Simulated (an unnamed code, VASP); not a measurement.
Timings for Sr2Sb3P: r²SCAN

The system is a crystal of composition Sr2Sb3P. A relaxation of cell and atoms at the r²SCAN+rVV10 level (6 atoms, 6×6×4 k mesh) finished in 1.7 h in VASP, with 1 MPI rank on an Intel Xeon.

Starting cell: 6 atoms, space group P3m1, edges of 4.864, 4.864 and 8.768 Å, angles of 90°, 90° and 120°, 29.95 Å³ per atom. Relaxation of cell and atoms, run with VASP 6.6.1. Settings: plane waves to 600 eV with PAW (P, Sb, Sr_sv); a 6×6×4 k mesh; no spin polarisation. r²SCAN+rVV10 took 1.7 h with 1 MPI rank on an Intel Xeon. Result: relaxed volume 31.00 Å³/atom, no gap.

The time of r²SCAN+rVV10 includes a first step with PBE, which took 80 s.

Starting cell: 12 atoms, space group P1, edges of 9.701, 4.880 and 8.850 Å, angles of 89.8°, 90.5° and 119.8°, 30.31 Å³ per atom. Relaxation of cell and atoms, run with the unnamed code. Settings: plane waves to 420 eV with PAW; a 4×4×2 k mesh; no spin polarisation; PBEsol on one NVIDIA H100 GPU and 2 threads of an AMD EPYC 7R13 (Zen 3). Result: relaxed volume 30.32 Å³/atom, no gap.

Each step of the r²SCAN+rVV10 run was launched with:
    mpirun -np 1 vasp_std > vasp.out

Each time is the wall time of a single run on a host shared with other jobs, which makes it rough. The unnamed code was a development build of December 2026. The results hold for the settings shown, and need not be converged.
